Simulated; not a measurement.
# How long does CCSD(T) take for C3H10O3Sn?

C3H10O3Sn has 17 atoms, and is taken here as neutral and with spin multiplicity 1. A run at the CCSD(T)/def2-SVP level (150 basis functions) finished in 49 s, on 8 threads of an Arm Neoverse V1. Every run below took under a minute.

Neighbour distances include: Sn–O 1.98 to 1.99 Å, Sn–C 2.15 Å, C–C 1.52 Å, O–H 0.96 to 0.97 Å. Single points, computed with an electronic-structure code. Settings: core potential. Each run used 8 threads of an Arm Neoverse V1.

| Method | Basis | Energy (hartree) | Dipole (D) | Wall time | Notes |
| --- | --- | --- | --- | --- | --- |
| LDA | def2-TZVPP | −557.44172 | 1.09 | 2.3 s | also forces |
| PBE-D4 | def2-TZVPP | −560.13410 | 1.07 | 3.3 s | also forces |
| B97M-V | def2-TZVPP | −560.46345 | 0.99 | 13 s | also forces |
| r²SCAN-D4 | def2-TZVPP | −560.43118 | 1.09 | 6.5 s | also forces |
| B3LYP-D4 | def2-TZVPP | −560.63104 | 1.11 | 7.3 s | also forces |
| PBE0-D4 | def2-TZVPP | −560.15612 | 1.08 | 7.4 s | also forces |
| ωB97M-V | def2-TZVPP | −560.34411 | 1.04 | 17 s | also forces |
| PBE-QIDH | def2-TZVPP | −559.90813 | – | 12 s |  |
| MP2 | def2-TZVPP | −559.16402 | – | 7.6 s |  |
| CCSD(T) | def2-SVP (150 functions) | −558.33793 | – | 49 s |  |

On like hardware and at like settings, r²SCAN-D4/def2-TZVPP took about 2.0 times as long as PBE-D4/def2-TZVPP, and ωB97M-V/def2-TZVPP about 5.1 times. No ratio to PBE-D4/def2-TZVPP is drawn for PBE-QIDH/def2-TZVPP, MP2/def2-TZVPP or CCSD(T)/def2-SVP, since the runs differ in settings.

The CCSD(T)/def2-SVP run was launched with `dft run input.yaml --threads 8 --pin off --max-ram 18432MiB --backend cpu --events-out ev --progress --plain --runs-dir out`.

Times are wall-clock times, each measured once on a shared host, where other jobs can slow it. The program was a development build of December 2026, and later builds may differ in speed. Unless noted, its times include a search for a lower state from other starts. Results belong to these settings; their convergence is not shown here.
